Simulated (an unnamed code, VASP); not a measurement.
# The cost of calculations on Mg2Al3

The system is a crystal of composition Mg2Al3. A relaxation of cell and atoms at the r²SCAN level (5 atoms, 6×6×4 k mesh) took 53 s in the unnamed code, on 1 thread of an Intel Xeon Platinum 8259CL (Cascade Lake).

Starting cell: 5 atoms, space group P-3m1, edges of 4.180, 4.180 and 5.085 Å, angles of 90°, 90° and 120°, 15.39 Å³ per atom. Relaxation of cell and atoms, run with the unnamed code. Settings: plane waves to 500 eV with PAW; a 6×6×4 k mesh; no spin polarisation. r²SCAN took 53 s on 1 thread of an Intel Xeon Platinum 8259CL (Cascade Lake). Result: relaxed volume 20.86 Å³/atom, no gap.

Starting cell: 5 atoms, space group P-3m1, edges of 3.754, 3.754 and 5.998 Å, angles of 90°, 90° and 120°, 14.64 Å³ per atom. Relaxation of the atoms, run with VASP 6.6.1. Settings: plane waves to 520 eV with PAW (Al, Mg); an 8×8×5 k mesh; no spin polarisation; PBEsol, with 1 MPI rank on an Intel Xeon Platinum 8488C (Sapphire Rapids). Result: no gap.

The r²SCAN run was launched with `dft run input.yaml --threads 1 --pin off --max-ram 2560MiB --backend cpu --events-out ev --progress --plain --runs-dir out`.

Each time is the wall time of a single run on a shared host, where other jobs can slow it. The times of the unnamed code are those of a development build of December 2026. The results hold for the settings shown, and need not be converged.
